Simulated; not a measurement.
# The cost of calculations on InSe

The system is a crystal of composition InSe. A relaxation of cell and atoms at the r²SCAN level (2 atoms, 4×4×4 k mesh) took 12 s, on 1 thread of an Arm Neoverse V2. Every run below took under a minute.

Starting cell: 2 atoms, space group Pm-3m, edges of 4.020 Å, angles of 90°, 32.47 Å³ per atom. Relaxations of cell and atoms, computed with an electronic-structure code. Settings: a 4×4×4 k mesh; no spin polarisation.

| Method | Basis | Relaxed volume (Å³/atom) | Gap (eV) | Wall time | Hardware |
| --- | --- | --- | --- | --- | --- |
| PBE | PAW, 420 eV | 24.99 | none | 5.5 s | 1 thread, Intel Xeon Platinum 8488C (Sapphire Rapids) |
| r²SCAN | PAW, 500 eV | 23.93 | none | 12 s | 1 thread, Arm Neoverse V2 |

No cost ratio is given, since the runs differ in hardware and settings.

The r²SCAN run was launched with `dft run input.yaml --threads 1 --pin off --max-ram 3072MiB --backend cpu --events-out ev --progress --plain --runs-dir out`.

Each time is the wall time of a single run on a shared host, where other jobs can slow it. The program was a development build of December 2026, and later builds may differ in speed. Results belong to these settings; their convergence is not shown here.
